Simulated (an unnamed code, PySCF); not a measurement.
How long does CCSD(T) take for C5H6Si?

C5H6Si (SMILES C#CC1=C[SiH2]C1) has 12 atoms, and is taken here as neutral and with spin multiplicity 1. A run at the CCSD(T)/def2-SVP level (118 basis functions) finished in 16 s in the unnamed code, on 2 threads of an Intel Xeon at 2.7 GHz.

Neighbour distances: Si–C 1.87 to 1.92 Å, C–C 1.23 to 1.54 Å, Si–H 1.51 Å, C–H 1.08 to 1.11 Å. Single points, run with the unnamed code. Each run used 2 threads of an Intel Xeon at 2.7 GHz.

Method   Basis                       Energy (hartree)  Correlation energy (hartree)  Wall time  Notes
MP2      def2-TZVPP (281 functions)  −482.63866        −0.90334                      13 s       10 frozen orbitals
CCSD(T)  def2-SVP (118 functions)    −482.24858        −0.82831                      16 s       10 frozen orbitals

No cost ratio is given, since the runs differ in settings.

Another geometry was used too. Neighbour distances: Si–C 1.88 to 1.93 Å, C–C 1.20 to 1.51 Å, Si–H 1.46 Å, C–H 1.05 to 1.09 Å. NMR calculation with field gradients and fields on a grid, computed with PySCF 2.14.0 (with in-house routines). Settings: pcSseg-1 (139 functions); density fitting; PBE0. Result: mean C shielding 85.7 ppm, mean H shielding 27.80 ppm, HOMO–LUMO gap 5.98 eV.

Neighbour distances: Si–C 1.88 to 1.93 Å, C–C 1.20 to 1.51 Å, Si–H 1.46 Å, C–H 1.05 to 1.09 Å. Single point, run with the unnamed code. Settings: def2-SVP (118 functions); no search from other starts. r²SCAN-D4 took 1.9 s on 2 threads of an Intel Xeon at 2.7 GHz. Result: energy −483.13740 hartree.

The CCSD(T)/def2-SVP run was launched with:
    dft run input.yaml --threads 2 --pin off --max-ram 4350MiB --events-out events.jsonl --progress --plain --runs-dir runs

Times are wall-clock times, each measured once on a host shared with other jobs, which makes it rough. The times of the unnamed code are those of a development build of December 2026. Unless noted, its times include a search for a lower state from other starts. The results hold for the settings shown, and need not be converged.
